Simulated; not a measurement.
# CH7BN2: results and run times by method

CH7BN2 has 11 atoms, and is taken here with a charge of +1 and with spin multiplicity 2. A run at the CAM-B3LYP-D4/cc-pVTZ level (218 basis functions) took 10 s, on 2 threads of an Intel Xeon Platinum 8259CL (Cascade Lake).

Neighbour distances include: C–N 1.46 Å, B–N 1.39 Å, B–C 1.58 Å, N–H 1.00 to 1.01 Å. Single points with forces, run with an electronic-structure code. Settings: unrestricted. Hardware for each run: 2 threads of an Intel Xeon Platinum 8259CL (Cascade Lake).
- CAM-B3LYP-D4 (cc-pVTZ, 218 functions; density fitting): 10 s; energy −176.35395 hartree
- ωB97 (def2-mTZVPP, 121 functions): 3.4 s; energy −176.39814 hartree

No ratio is drawn from the two times, since the runs differ in settings.

The CAM-B3LYP-D4/cc-pVTZ run was launched with `dft run in.yaml --threads 2 --pin off --events-out ev --progress --plain --max-ram 4352MiB`.

Times are wall-clock times, each measured once on a host shared with other jobs, which makes it rough. The times of the program are those of a development build of December 2026. Unless noted, its times include a search for a lower state from other starts. The results hold for the settings shown, and need not be converged.
